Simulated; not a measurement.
# C24H14: results and run times by method

C24H14 has 38 atoms, and is taken here with a charge of +1 and with spin multiplicity 2. A run at the B3LYP/def2-TZVP level (828 basis functions) finished in 18 min, on 8 threads of an Intel Xeon at 2.5 GHz (Skylake/Cascade Lake).

Neighbour distances: C–C 1.38 to 1.46 Å, C–H 1.09 Å. Single points, run with an electronic-structure code. Settings: def2-TZVP (828 functions); unrestricted. Each run used 8 threads of an Intel Xeon at 2.5 GHz (Skylake/Cascade Lake).
- PBE: 9.0 min; energy −921.94926 hartree
- B3LYP: 18 min; energy −923.12555 hartree
- PBE0: 18 min; energy −922.02455 hartree

No ratio to PBE is drawn for B3LYP or PBE0, because of searches for a lower state.

The B3LYP run was launched with `dft run input.yaml --threads 8 --pin off --max-ram 20480MiB --backend cpu --events-out ev --progress --plain --runs-dir out`.

Times are wall-clock times, each measured once on a host shared with other jobs, which makes it rough. The program was a development build of December 2026, and later builds may differ in speed. Unless noted, its times include a search for a lower state from other starts. Results belong to these settings; their convergence is not shown here.
